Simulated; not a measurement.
Timings for C2H8SSi2: PBE, CCSD(T) and more

C2H8SSi2 (SMILES C=C(S)[SiH2][SiH3]) has 13 atoms, and is taken here as neutral and with spin multiplicity 1. A run at the CCSD(T)/def2-TZVPP level (300 basis functions) took 4.7 min, on 4 threads of an Arm Neoverse V1. Every run below took under five minutes.

Neighbour distances include: Si–Si 2.34 Å, C–S 1.75 Å, Si–C 1.88 Å, C–C 1.33 Å. Single points, run with an electronic-structure code. Hardware for each run: 4 threads of an Arm Neoverse V1.

Method     Basis                       Energy (hartree)  Correlation energy (hartree)  HOMO–LUMO gap (eV)  Dipole (D)  Wall time  Notes
PBE-D4     def2-TZVPP (300 functions)  −1057.65541       –                             4.07                1.09        3.7 s      also forces
r²SCAN-D4  def2-TZVPP (300 functions)  −1058.10241       –                             4.44                1.14        7.0 s      also forces
PBE0-D4    def2-TZVPP (300 functions)  −1057.75671       –                             6.05                –           5.5 s
ωB97M-V    def2-TZVPP (300 functions)  −1058.11107       –                             10.17               1.16        18 s       also forces
ωB97X-V    def2-TZVPP (300 functions)  −1058.05631       –                             10.44               –           12 s
B2PLYP     def2-TZVPP (300 functions)  −1057.78188       –                             –                   –           9.0 s      17 frozen orbitals
MP2        def2-QZVPP (564 functions)  −1056.66393       −0.80986                      –                   –           46 s       17 frozen orbitals
CCSD(T)    def2-TZVPP (300 functions)  −1056.68555       −0.86407                      –                   –           4.7 min    17 frozen orbitals

With matching settings and hardware, r²SCAN-D4/def2-TZVPP took about 1.9 times as long as PBE-D4/def2-TZVPP, and ωB97M-V/def2-TZVPP about 4.7 times. No ratio to PBE-D4/def2-TZVPP is drawn for the other higher levels, since the runs differ in settings.

The CCSD(T)/def2-TZVPP run was launched with:
    dft run in.yaml --threads 4 --pin off --events-out ev --progress --plain --max-ram 10444MiB

Each time is the wall time of a single run on a shared host, where other jobs can slow it. The times of the program are those of a development build of December 2026. Unless noted, its times include a search for a lower state from other starts. Results belong to these settings; their convergence is not shown here.
